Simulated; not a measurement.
# Ti2O at 3 levels of theory: results, times and hardware

The system is a crystal of composition Ti2O. A relaxation of cell and atoms at the r²SCAN level (9 atoms, 8×12×6 k mesh) needed 5.5 min, on 4 threads of an Arm Neoverse V1. Every run below took under ten minutes.

Starting cell: 9 atoms, space group P2/m, edges of 4.650, 2.938 and 8.203 Å, angles of 90°, 92° and 90°, 12.44 Å³ per atom. Relaxations of cell and atoms, run with an electronic-structure code. Settings: an 8×12×6 k mesh; no spin polarisation.
- PBE (plane waves to 420 eV with PAW): 6.7 min on 1 thread of an Intel Xeon 6975P-C (Granite Rapids); relaxed volume 12.70 Å³/atom, no gap
- PBEsol (plane waves to 420 eV with PAW): 2.3 min on 2 threads of an Intel Xeon 6975P-C (Granite Rapids); relaxed volume 12.12 Å³/atom, no gap
- r²SCAN (plane waves to 500 eV with PAW; also fields on a grid): 5.5 min on 4 threads of an Arm Neoverse V1; relaxed volume 12.45 Å³/atom, no gap

No ratio to PBE is drawn for r²SCAN, since the runs differ in hardware and settings.

The r²SCAN run was launched with `dft run input.yaml --threads 4 --pin off --max-ram 8192MiB --backend cpu --events-out ev --progress --plain --runs-dir out`.

Each time is the wall time of a single run on a shared host, where other jobs can slow it. The program was a development build of December 2026, and later builds may differ in speed. The results hold for the settings shown, and need not be converged.
